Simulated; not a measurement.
# Cu3Te6 at 6 levels of theory: results, times and hardware

Cu3Te6 has 9 atoms, and is taken here as neutral and with spin multiplicity 2. A run at the RPA@PBE/def2-SVP level (249 basis functions) took 57 s, on 4 threads of an Arm Neoverse V2, building on an earlier run. Every run below took under five minutes.

Neighbour distances: Te–Te 2.76 to 2.84 Å, Cu–Te 2.51 to 2.71 Å, Cu–Cu 2.49 to 2.55 Å. Single points, run with an electronic-structure code. Settings: def2-SVP (249 functions); unrestricted; no search from other starts; core potential; started from an earlier run. Each one ran with 4 threads of an Arm Neoverse V2.
- PBE-D4: 21 s; energy −6528.63570 hartree
- r²SCAN-D4: 53 s; energy −6529.98175 hartree
- PBE0-D4: 31 s; energy −6528.72111 hartree
- r²SCAN0-D4: 91 s; energy −6529.64499 hartree
- MP2 (51 frozen orbitals): 81 s; energy −6520.07273 hartree, correlation energy −1.71005 hartree
- RPA@PBE (51 frozen orbitals): 57 s; energy −6520.52238 hartree, correlation energy −2.38465 hartree

No ratio to PBE-D4 is drawn for the higher levels, because of a start from an earlier run.

The RPA@PBE run was launched with `dft run in.yaml --threads 4 --pin off --events-out ev --progress --plain --max-ram 6963MiB`.

Times are wall-clock times, each measured once on a host shared with other jobs, which makes it rough. The program was a development build of December 2026, and later builds may differ in speed. Results belong to these settings; their convergence is not shown here.
